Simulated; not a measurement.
# Timings for C3O2: LC-ωPBE and CCSD(T)

C3O2 has 5 atoms, and is taken here with a charge of +1 and with spin multiplicity 2. A run at the CCSD(T)/6-31G level (45 basis functions) took 9.6 s, on 1 thread of an Arm Neoverse V1. Every run below took under five minutes.

Neighbour distances: C–O 1.16 Å, C–C 1.27 Å. Single points, run with an electronic-structure code. Settings: 6-31G (45 functions); unrestricted. Hardware for each run: 1 thread of an Arm Neoverse V1.

| Method | Energy (hartree) | Correlation energy (hartree) | Wall time | Notes |
| --- | --- | --- | --- | --- |
| LC-ωPBE | −264.02485 | – | 61 s |  |
| CCSD(T) | −263.30579 | −0.51142 | 9.6 s | 5 frozen orbitals |

No ratio is drawn from the two times, since the runs differ in settings. ⟨S²⟩ of the unrestricted determinant reaches 1.06, against 0.75 for a pure spin state.

The CCSD(T) run was launched with `dft run job.yaml --threads 1 --pin off --max-ram 3480MiB --events-out events.jsonl --progress --plain --runs-dir runs`.

Each time is the wall time of a single run on a host shared with other jobs, which makes it rough. The times of the program are those of a development build of December 2026. Unless noted, its times include a search for a lower state from other starts. Results belong to these settings; their convergence is not shown here.
